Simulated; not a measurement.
# Timings for C2H5BS: PBE and PBE0

C2H5BS has 9 atoms, and is taken here as neutral and with spin multiplicity 1. A geometry optimisation at the PBE0-D4/def2-TZVP level (160 basis functions) finished in 27 s, on 2 threads of an Arm Neoverse V1.

Neighbour distances at the start include: C–S 1.77 to 1.86 Å, B–C 1.48 to 1.63 Å, S–H 1.41 Å, C–H 1.10 to 1.11 Å. Geometry optimisation, run with an electronic-structure code. Settings: def2-TZVP (160 functions). PBE0-D4 took 27 s on 2 threads of an Arm Neoverse V1. Result: energy −501.96580 hartree, dipole 2.87 D.

Neighbour distances at the start include: C–S 1.83 Å, B–C 1.57 Å, S–H 1.36 Å, C–H 1.09 Å. Geometry optimisation, computed with an electronic-structure code. Settings: def2-SVP (85 functions). PBE-D4 took 15 s on 2 threads of an Arm Neoverse V1. Result: energy −501.65735 hartree, dipole 3.15 D.

The PBE0-D4/def2-TZVP run was launched with `dft run in.yaml --threads 2 --pin off --events-out ev --progress --plain --max-ram 4352MiB`.

Each time is the wall time of a single run on a host shared with other jobs, which makes it rough. The program was a development build of December 2026, and later builds may differ in speed. Unless noted, its times include a search for a lower state from other starts. The results hold for the settings shown, and need not be converged.
